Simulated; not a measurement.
# How long does HSE06 take for MgSi54?

The system is a supercell of composition MgSi54 with a charge of +2 per cell. A run at the HSE06 level (55 atoms, 1×1×1 shifted k mesh) finished in 8.1 s, on one NVIDIA H100 GPU and 4 threads of an AMD EPYC 7R13 (Zen 3), building on an earlier run. Every run below took under ten seconds.

Cell: 55 atoms, edges of 11.603 Å, angles of 60°, 20.08 Å³ per atom. Single points with forces, run with an electronic-structure code. Settings: no spin polarisation. Each one ran with one NVIDIA H100 GPU and 4 threads of an AMD EPYC 7R13 (Zen 3).

| Method | Basis | k mesh | Gap (eV) | Largest force (eV/Å) | Wall time | Notes |
| --- | --- | --- | --- | --- | --- | --- |
| PBE | PAW (an earlier set), 420 eV | 2×2×2 shifted | 0.77 | 0.021 | 4.2 s | started from an earlier run; also populations and analysis of states |
| r²SCAN | PAW (an earlier set), 500 eV | 2×2×2 shifted | 1.00 | 0.074 | 4.3 s |  |
| HSE06 | PAW (an earlier set), 420 eV | 1×1×1 shifted | – | 0.201 | 8.1 s | started from an earlier run; also populations and analysis of states |

No ratio to PBE is drawn for r²SCAN or HSE06, since the runs differ in settings. At one k point in this cell, the results of HSE06 may be off.

Each time is the wall time of a single run on a shared host, where other jobs can slow it. Other jobs may have used the GPU too. The times of the program are those of a development build of December 2026. Gaps lie between the cell's highest filled and lowest empty level on the k mesh. Results belong to these settings; their convergence is not shown here.
